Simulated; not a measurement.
Timings for CH2ClSi: PBE, CCSD(T) and more

CH2ClSi has 5 atoms, and is taken here as neutral and with spin multiplicity 2. A run at the CCSD(T)/def2-TZVPP level (143 basis functions) finished in 17 s, on 2 threads of an AMD EPYC 7B13 (Zen 3). Every run below took under a minute.

Neighbour distances: C–Cl 1.63 Å, Si–C 1.68 Å, Si–H 1.47 to 1.48 Å. Single points, run with an electronic-structure code. Settings: def2-TZVPP (143 functions); unrestricted. Each run used 2 threads of an AMD EPYC 7B13 (Zen 3).

Method     Energy (hartree)  Correlation energy (hartree)  Wall time  Notes
PBE-D4     −788.52175        –                             3.3 s
r²SCAN-D4  −788.82672        –                             4.9 s
B3LYP-D4   −788.94717        –                             3.2 s
PBE0-D4    −788.58364        –                             3.6 s
ωB97M-V    −788.83599        –                             7.5 s
CCSD(T)    −787.87481        −0.49562                      17 s       11 frozen orbitals

No ratio to PBE-D4 is drawn for the higher levels, because of different settings or searches for a lower state. ⟨S²⟩ of the unrestricted determinant reaches 1.19, against 0.75 for a pure spin state. The T1 diagnostic reaches 0.051, so coupled cluster is less dependable here than usual.

The CCSD(T) run was launched with:
    dft run in.yaml --threads 2 --pin off --events-out ev --progress --plain --max-ram 4352MiB

Each time is the wall time of a single run on a host shared with other jobs, which makes it rough. The program was a development build of December 2026, and later builds may differ in speed. Unless noted, its times include a search for a lower state from other starts. The results hold for the settings shown, and need not be converged.
